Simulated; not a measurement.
# Timings for Na7: PBE, CCSD(T) and more

Na7 has 7 atoms, and is taken here with a charge of −1 and with spin multiplicity 1. A run at the CCSD(T)/def2-SVPD level (126 basis functions) needed 50 s, on 4 threads of an Arm Neoverse V2, building on an earlier run. Every run below took under a minute.

Neighbour distances: Na–Na 3.44 to 3.99 Å. Single points, computed with an electronic-structure code. Each run used 4 threads of an Arm Neoverse V2.

| Method | Basis | Energy (hartree) | Correlation energy (hartree) | HOMO–LUMO gap (eV) | Wall time | Notes |
| --- | --- | --- | --- | --- | --- | --- |
| PBE | def2-TZVPD (245 functions) | −1135.33241 | – | 0.84 | 6.5 s | no search from other starts; started from an earlier run; also forces |
| r²SCAN | def2-TZVPD (245 functions) | −1135.90279 | – | 0.91 | 12 s | no search from other starts; started from an earlier run |
| HF | def2-TZVPD (245 functions) | −1133.00226 | – | 3.13 | 4.7 s | no search from other starts; started from an earlier run |
| LC-ωPBE | def2-TZVPD (245 functions) | −1135.62431 | – | 3.56 | 7.0 s | no search from other starts; started from an earlier run |
| PBE0 | def2-TZVPD (245 functions) | −1135.42336 | – | 1.56 | 9.5 s | no search from other starts; started from an earlier run |
| ωB97X-V | def2-TZVPD (245 functions) | −1135.84861 | – | 3.52 | 23 s | no search from other starts; started from an earlier run |
| PBE0-DH | def2-SVPD (126 functions) | −1134.79283 | – | – | 43 s | 7 frozen orbitals; also forces |
| MP2 | def2-TZVPD (245 functions) | −1134.28672 | −1.28442 | – | 7.5 s | 7 frozen orbitals; no search from other starts; started from an earlier run |
| CCSD(T) | def2-SVPD (126 functions) | −1132.75386 | −0.16260 | – | 50 s | 7 frozen orbitals; no search from other starts; started from an earlier run |

No ratio to PBE/def2-TZVPD is drawn for the higher levels, since the runs differ in settings.

The CCSD(T)/def2-SVPD run was launched with `dft run in.yaml --threads 4 --pin off --events-out ev --progress --plain --max-ram 4787MiB`.

Times are wall-clock times, each measured once on a shared host, where other jobs can slow it. The times of the program are those of a development build of December 2026. Unless noted, its times include a search for a lower state from other starts. The results hold for the settings shown, and need not be converged.
